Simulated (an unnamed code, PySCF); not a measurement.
# C4H12P2 at 4 levels of theory: results, times and hardware

C4H12P2 (SMILES CC(C)PCP) has 18 atoms, and is taken here as neutral and with spin multiplicity 1. A run at the CCSD(T)/def2-SVP level (152 basis functions) took 29 s in the unnamed code, on 4 threads of an Arm Neoverse V1.

Neighbour distances: C–P 1.88 to 1.89 Å, C–C 1.53 Å, P–H 1.44 Å, C–H 1.11 Å. Single points, computed with the unnamed code. Each one ran with 4 threads of an Arm Neoverse V1.
- MP2 (def2-TZVPP, 376 functions; 14 frozen orbitals): 11 s; energy −841.02470 hartree, correlation energy −1.02646 hartree
- CCSD(T) (def2-SVP, 152 functions; 14 frozen orbitals): 29 s; energy −840.54091 hartree, correlation energy −0.95016 hartree

No cost ratio is given, since the runs differ in settings.

Another geometry was used too. Neighbour distances: C–P 1.86 to 1.88 Å, C–C 1.53 Å, P–H 1.39 to 1.40 Å, C–H 1.09 to 1.10 Å. NMR calculation with field gradients, computed with PySCF 2.14.0 (with in-house routines). Settings: pcSseg-1 (176 functions); density fitting; PBE0 on 1 thread of an Arm Neoverse V1. Result: mean C shielding 164.3 ppm, mean H shielding 30.04 ppm, HOMO–LUMO gap 7.28 eV.

Another geometry was used too. Neighbour distances: C–P 1.86 to 1.88 Å, C–C 1.52 to 1.53 Å, P–H 1.39 to 1.40 Å, C–H 1.09 to 1.10 Å. Single point, run with the unnamed code. Settings: def2-SVP (152 functions); no search from other starts. r²SCAN-D4 took 2.2 s on 4 threads of an Arm Neoverse V1. Result: energy −841.85838 hartree.

The CCSD(T)/def2-SVP run was launched with `dft run input.yaml --threads 4 --pin off --max-ram 7830MiB --events-out events.jsonl --progress --plain --runs-dir runs`.

Each time is the wall time of a single run on a host shared with other jobs, which makes it rough. The times of the unnamed code are those of a development build of December 2026. Unless noted, its times include a search for a lower state from other starts. The results hold for the settings shown, and need not be converged.
